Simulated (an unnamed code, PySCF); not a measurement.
# How long does CCSD(T) take for C3H7ClSi?

C3H7ClSi (SMILES [SiH3]CC=CCl) has 12 atoms, and is taken here as neutral and with spin multiplicity 1. A run at the CCSD(T)/def2-TZVPP level (275 basis functions) needed 2.3 min in the unnamed code, on 4 threads of an AMD EPYC 7B13 (Zen 3).

Neighbour distances include: C–Cl 1.72 Å, Si–C 1.89 Å, C–C 1.32 to 1.49 Å, Si–H 1.49 Å. Single points, computed with the unnamed code. Each run used 4 threads of an AMD EPYC 7B13 (Zen 3).

| Method | Basis | Energy (hartree) | Correlation energy (hartree) | HOMO–LUMO gap (eV) | Dipole (D) | Wall time | Notes |
| --- | --- | --- | --- | --- | --- | --- | --- |
| PBE-D4 | def2-TZVPP (275 functions) | −867.76801 | – | 4.69 | 1.63 | 2.4 s | also forces |
| r²SCAN-D4 | def2-TZVPP (275 functions) | −868.13412 | – | 5.09 | 1.76 | 4.2 s | also forces |
| PBE0-D4 | def2-TZVPP (275 functions) | −867.85072 | – | 6.76 | – | 3.2 s |  |
| ωB97M-V | def2-TZVPP (275 functions) | −868.15240 | – | 10.92 | 1.74 | 10 s | also forces |
| ωB97X-V | def2-TZVPP (275 functions) | −868.11647 | – | 11.19 | – | 7.0 s |  |
| B2PLYP | def2-TZVPP (275 functions) | −867.89992 | – | – | – | 6.0 s | 13 frozen orbitals |
| MP2 | def2-QZVPP (521 functions) | −867.05416 | −0.87340 | – | – | 24 s | 13 frozen orbitals |
| CCSD(T) | def2-TZVPP (275 functions) | −867.06534 | −0.91170 | – | – | 2.3 min | 13 frozen orbitals |

At the same numerical settings on the same kind of machine, r²SCAN-D4/def2-TZVPP took about 1.7 times as long as PBE-D4/def2-TZVPP, and ωB97M-V/def2-TZVPP about 4.2 times. No ratio to PBE-D4/def2-TZVPP is drawn for the other higher levels, since the runs differ in settings.

Another geometry was used too. Neighbour distances include: C–Cl 1.73 Å, Si–C 1.90 Å, C–C 1.34 to 1.49 Å, Si–H 1.49 to 1.50 Å. NMR calculations, run with PySCF 2.14.0 (with in-house routines). Settings: pcSseg-2 (292 functions); density fitting. Each one ran with 1 thread of an Arm Neoverse V1.

| Method | Mean C shielding (ppm) | Mean H shielding (ppm) | HOMO–LUMO gap (eV) |
| --- | --- | --- | --- |
| PBE | 85.2 | 27.11 | 4.74 |
| B3LYP | 83.6 | 27.42 | 6.36 |

The CCSD(T)/def2-TZVPP run was launched with `dft run in.yaml --threads 4 --pin off --events-out ev --progress --plain --max-ram 10444MiB`.

Each time is the wall time of a single run on a shared host, where other jobs can slow it. The unnamed code was a development build of December 2026, and later builds may differ in speed. Unless noted, its times include a search for a lower state from other starts. Results belong to these settings; their convergence is not shown here.
